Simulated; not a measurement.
# GeSiH2Cl: results and run times by method

GeSiH2Cl (SMILES Cl[SiH]=[GeH]) has 5 atoms, and is taken here as neutral and with spin multiplicity 2. A run at the CCSD(T)/def2-SVP level (78 basis functions) needed 22 s, on 1 thread of an Intel Xeon at 2.5 GHz (Skylake/Cascade Lake).

Neighbour distances: Ge–Si 2.36 Å, Si–Cl 2.08 Å, Ge–H 1.61 Å, Si–H 1.50 Å. Single points, computed with an electronic-structure code. Settings: unrestricted. Each run used 1 thread of an Intel Xeon at 2.5 GHz (Skylake/Cascade Lake).
- PBE0 (def2-TZVPD, 161 functions; also forces): 25 s; energy −2827.37336 hartree, dipole 0.78 D
- MP2 (def2-TZVPP, 160 functions; 19 frozen orbitals): 19 s; energy −2825.50083 hartree, correlation energy −0.52468 hartree
- CCSD(T) (def2-SVP, 78 functions; 19 frozen orbitals): 22 s; energy −2824.92071 hartree, correlation energy −0.47311 hartree

No ratio to PBE0/def2-TZVPD is drawn for MP2/def2-TZVPP or CCSD(T)/def2-SVP, since the runs differ in settings.

Another geometry was used too. Neighbour distances: Ge–Si 2.30 Å, Si–Cl 2.05 Å, Ge–H 1.60 Å, Si–H 1.47 Å. Single point, computed with an electronic-structure code. Settings: def2-SVP (78 functions); unrestricted; no search from other starts. r²SCAN-D4 took 6.9 s on 1 thread of an Intel Xeon at 2.5 GHz (Skylake/Cascade Lake). Result: energy −2827.32228 hartree.

The CCSD(T)/def2-SVP run was launched with `dft run input.yaml --threads 1 --pin off --max-ram 2610MiB --events-out events.jsonl --progress --plain --runs-dir runs`.

Each time is the wall time of a single run on a shared host, where other jobs can slow it. The program was a development build of December 2026, and later builds may differ in speed. Unless noted, its times include a search for a lower state from other starts. Results belong to these settings; their convergence is not shown here.
